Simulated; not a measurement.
# How long does r²SCAN take for C2H8FSi2?

C2H8FSi2 (SMILES CC[SiH+][SiH2]F) has 13 atoms, and is taken here with a charge of +1 and with spin multiplicity 1. A run at the r²SCAN-D4/def2-SVP level (118 basis functions) needed 2.4 s, on 2 threads of an Arm Neoverse V1. Every run below took under ten seconds.

Neighbour distances include: Si–Si 2.37 Å, Si–F 1.60 Å, Si–C 1.90 Å, C–C 1.54 Å. Single points, computed with an electronic-structure code. Each run used 2 threads of an Arm Neoverse V1.
- r²SCAN-D4 (def2-SVP, 118 functions; no search from other starts): 2.4 s; energy −759.11754 hartree
- HF (STO-3G, 41 functions): 0.20 s; energy −748.55268 hartree

No cost ratio is given, since the runs differ in settings.

The r²SCAN-D4/def2-SVP run was launched with `dft run input.yaml --threads 2 --pin off --max-ram 4350MiB --events-out events.jsonl --progress --plain --runs-dir runs`.

Each time is the wall time of a single run on a host shared with other jobs, which makes it rough. The program was a development build of December 2026, and later builds may differ in speed. Unless noted, its times include a search for a lower state from other starts. The results hold for the settings shown, and need not be converged.
